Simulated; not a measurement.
# How long does CCSD(T) take for CGeISn?

CGeISn has 4 atoms, and is taken here with a charge of +1 and with spin multiplicity 1. A run at the CCSD(T)/def2-SVP level (98 basis functions) needed 37 s, on 1 thread of an Intel Xeon at 2.5 GHz (Skylake/Cascade Lake).

Neighbour distances include: Sn–I 3.26 Å, Ge–I 2.93 Å, C–I 2.29 Å, Sn–C 2.10 Å. Single points, computed with an electronic-structure code. Settings: core potential. Each run used 1 thread of an Intel Xeon at 2.5 GHz (Skylake/Cascade Lake).

| Method | Basis | Energy (hartree) | Correlation energy (hartree) | HOMO–LUMO gap (eV) | Wall time | Notes |
| --- | --- | --- | --- | --- | --- | --- |
| PBE0 | def2-TZVPD (206 functions) | −2626.54906 | – | 3.13 | 35 s | also forces |
| MP2 | def2-TZVPP (179 functions) | −2624.14132 | −1.16265 | – | 29 s | 18 frozen orbitals |
| CCSD(T) | def2-SVP (98 functions) | −2623.21741 | −0.56680 | – | 37 s | 18 frozen orbitals |

No ratio to PBE0/def2-TZVPD is drawn for MP2/def2-TZVPP or CCSD(T)/def2-SVP, since the runs differ in settings.

Another geometry was used too. Neighbour distances include: Sn–I 2.88 Å, Ge–I 3.01 Å, C–I 2.37 Å, Sn–C 2.19 Å. Single point, computed with an electronic-structure code. Settings: def2-SVP (98 functions); no search from other starts; core potential. r²SCAN-D4 took 5.7 s on 1 thread of an Intel Xeon at 2.5 GHz (Skylake/Cascade Lake). Result: energy −2626.67465 hartree.

The CCSD(T)/def2-SVP run was launched with `dft run input.yaml --threads 1 --pin off --max-ram 2610MiB --events-out events.jsonl --progress --plain --runs-dir runs`.

Times are wall-clock times, each measured once on a host shared with other jobs, which makes it rough. The program was a development build of December 2026, and later builds may differ in speed. Unless noted, its times include a search for a lower state from other starts. The results hold for the settings shown, and need not be converged.
